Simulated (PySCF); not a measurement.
TaBr4F at 9 levels of theory: results, times and hardware

TaBr4F has 6 atoms, and is taken here as neutral and with spin multiplicity 1. A run at the CCSD(T)/def2-SVP level (174 basis functions) needed 2.4 min in PySCF, on 2 threads of an Intel Xeon 6975P-C (Granite Rapids). Every run below took under five minutes.

Neighbour distances: Ta–Br 2.43 to 2.48 Å, Ta–F 1.85 Å. Single points, run with PySCF 2.14.0. Settings: density fitting; core potential. Each one ran with 2 threads of an Intel Xeon 6975P-C (Granite Rapids).

Method     Basis                       Energy (hartree)  Correlation energy (hartree)  HOMO–LUMO gap (eV)  Dipole (D)  Wall time  Notes
PBE-D4     def2-TZVPP (279 functions)  −10452.26160      –                             2.73                0.74        31 s
SVWN5      def2-TZVPP (279 functions)  −10438.97078      –                             2.70                0.78        26 s
r²SCAN-D4  def2-TZVPP (279 functions)  −10453.79625      –                             3.07                0.75        40 s
B3LYP-D4   def2-TZVPP (279 functions)  −10453.99009      –                             4.12                0.84        23 s
PBE0-D4    def2-TZVPP (279 functions)  −10452.56138      –                             4.53                0.83        23 s
ωB97M-V    def2-TZVPP (279 functions)  −10453.16377      –                             8.52                0.77        82 s
B2PLYP     def2-TZVPP (279 functions)  −10452.00795      –                             –                   –           24 s       58 frozen orbitals
MP2        def2-TZVPP (279 functions)  −10447.12230      −1.27939                      –                   –           13 s       58 frozen orbitals
CCSD(T)    def2-SVP (174 functions)    −10445.42080      −1.00186                      –                   –           2.4 min    58 frozen orbitals

At the same numerical settings on the same kind of machine, ωB97M-V/def2-TZVPP took about 2.6 times as long as PBE-D4/def2-TZVPP, B2PLYP/def2-TZVPP about 0.77 times and MP2/def2-TZVPP about 0.43 times. A ratio under one can come from fewer iterations or a quieter host. No ratio to PBE-D4/def2-TZVPP is drawn for CCSD(T)/def2-SVP, since the runs differ in settings.

The CCSD(T)/def2-SVP run was launched with:
    python input.py

Each time is the wall time of a single run on a host shared with other jobs, which makes it rough. Results belong to these settings; their convergence is not shown here.
